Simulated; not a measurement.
Timings for SrMnGe: PBE, r²SCAN and more

The system is a crystal of composition SrMnGe. A run at the r²SCAN level (6 atoms, 4×4×4 k mesh) needed 93 s, on 1 thread of an Arm Neoverse V1. Every run below took under five minutes.

Cell: 6 atoms, space group P4/nmm, edges of 4.400, 4.400 and 7.520 Å, angles of 90°, 24.26 Å³ per atom. Single points with forces, stress and populations, run with an electronic-structure code. Settings: a 4×4×4 k mesh; spin-polarised.

Method  Basis        Gap (eV)  Pressure (GPa)  Largest force (eV/Å)  Net moment (μB)  Wall time  Hardware
PBE     PAW, 420 eV  none      −0.7            0.680                 8.09             21 s       1 thread, Intel Xeon at 2.7 GHz
PBEsol  PAW, 420 eV  none      −3.3            0.846                 8.09             32 s       1 thread, Arm Neoverse V1
r²SCAN  PAW, 500 eV  none      0.8             0.134                 9.25             93 s       1 thread, Arm Neoverse V1

No ratio to PBE is drawn for r²SCAN, since the runs differ in hardware and settings.

The r²SCAN run was launched with:
    dft run input.yaml --threads 1 --pin off --max-ram 2560MiB --backend cpu --events-out ev --progress --plain --runs-dir out

Times are wall-clock times, each measured once on a shared host, where other jobs can slow it. The times of the program are those of a development build of December 2026. Some runs may not have reached the lowest state. The results hold for the settings shown, and need not be converged.
